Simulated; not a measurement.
# C2H7GaS: results and run times by method

C2H7GaS has 11 atoms, and is taken here as neutral and with spin multiplicity 1. A run at the CCSD(T)/def2-TZVPP level (250 basis functions) needed 97 s, on 4 threads of an Intel Xeon Platinum 8488C (Sapphire Rapids).

Neighbour distances include: Ga–S 2.54 Å, Ga–C 1.98 Å, C–S 1.80 to 1.83 Å, Ga–H 1.56 to 1.57 Å. Single points, computed with an electronic-structure code. Each one ran with 4 threads of an Intel Xeon Platinum 8488C (Sapphire Rapids).

| Method | Basis | Energy (hartree) | Correlation energy (hartree) | HOMO–LUMO gap (eV) | Dipole (D) | Wall time | Notes |
| --- | --- | --- | --- | --- | --- | --- | --- |
| BLYP-D4 | def2-TZVPP (250 functions) | −2403.52522 | – | 4.27 | – | 1.6 s |  |
| revPBE-D4 | def2-TZVPP (250 functions) | −2403.28411 | – | 4.38 | – | 1.6 s |  |
| B97M-V | def2-TZVPP (250 functions) | −2403.03081 | – | 4.71 | – | 6.0 s |  |
| r²SCAN-D4 | def2-TZVPP (250 functions) | −2403.40894 | – | 4.82 | 2.27 | 3.3 s | also forces |
| HSE06-D4 | def2-TZVPP (250 functions) | −2402.99558 | – | 5.41 | – | 3.0 s |  |
| PBE0-D4 | def2-TZVPP (250 functions) | −2403.00948 | – | 6.17 | – | 2.5 s |  |
| r²SCANh-D4 | def2-TZVPP (250 functions) | −2403.39342 | – | 5.48 | – | 3.9 s |  |
| B2PLYP | def2-TZVPP (250 functions) | −2402.91953 | – | – | – | 4.8 s | 16 frozen orbitals |
| MP2 | def2-QZVPP (483 functions) | −2401.72144 | −1.06012 | – | – | 21 s | 16 frozen orbitals |
| RPA@PBE | def2-TZVPP (250 functions) | −2401.83113 | −1.29096 | – | – | 3.9 s | 16 frozen orbitals |
| CCSD(T) | def2-TZVPP (250 functions) | −2401.45555 | −0.84974 | – | – | 97 s | 16 frozen orbitals |

At the same numerical settings on the same kind of machine, B2PLYP/def2-TZVPP took about 3.0 times as long as BLYP-D4/def2-TZVPP, RPA@PBE/def2-TZVPP about 2.4 times and CCSD(T)/def2-TZVPP about 61 times. No ratio to BLYP-D4/def2-TZVPP is drawn for r²SCAN-D4/def2-TZVPP or MP2/def2-QZVPP, since the runs differ in settings.

The CCSD(T)/def2-TZVPP run was launched with `dft run in.yaml --threads 4 --pin off --events-out ev --progress --plain --max-ram 10444MiB`.

Times are wall-clock times, each measured once on a host shared with other jobs, which makes it rough. The times of the program are those of a development build of December 2026. Unless noted, its times include a search for a lower state from other starts. The results hold for the settings shown, and need not be converged.
